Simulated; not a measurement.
# How long does r²SCAN take for PtNi?

The system is a crystal of composition PtNi. A run at the r²SCAN level (2 atoms, 18×18×18 k mesh) needed 26 s, on 1 thread of an Intel Xeon Gold 6455B (Sapphire Rapids).

Cell: 2 atoms, space group Pm-3m, edges of 2.986 Å, angles of 90°, 13.31 Å³ per atom. Single points with forces, stress, bands on a path, DOS, Bader charges, populations and fields on a grid, run with an electronic-structure code. Settings: an 18×18×18 k mesh; no spin polarisation. Hardware for each run: 1 thread of an Intel Xeon Gold 6455B (Sapphire Rapids).

| Method | Basis | Gap (eV) | Pressure (GPa) | Wall time |
| --- | --- | --- | --- | --- |
| PBE | PAW, 420 eV | none | 0.0 | 17 s |
| r²SCAN | PAW, 500 eV | none | −6.9 | 26 s |

No ratio is drawn from the two times, since the runs differ in settings.

The r²SCAN run was launched with `dft run input.yaml --threads 1 --pin off --max-ram 2560MiB --backend cpu --events-out ev --progress --plain --runs-dir out`.

Each time is the wall time of a single run on a shared host, where other jobs can slow it. The times of the program are those of a development build of December 2026. The results hold for the settings shown, and need not be converged.
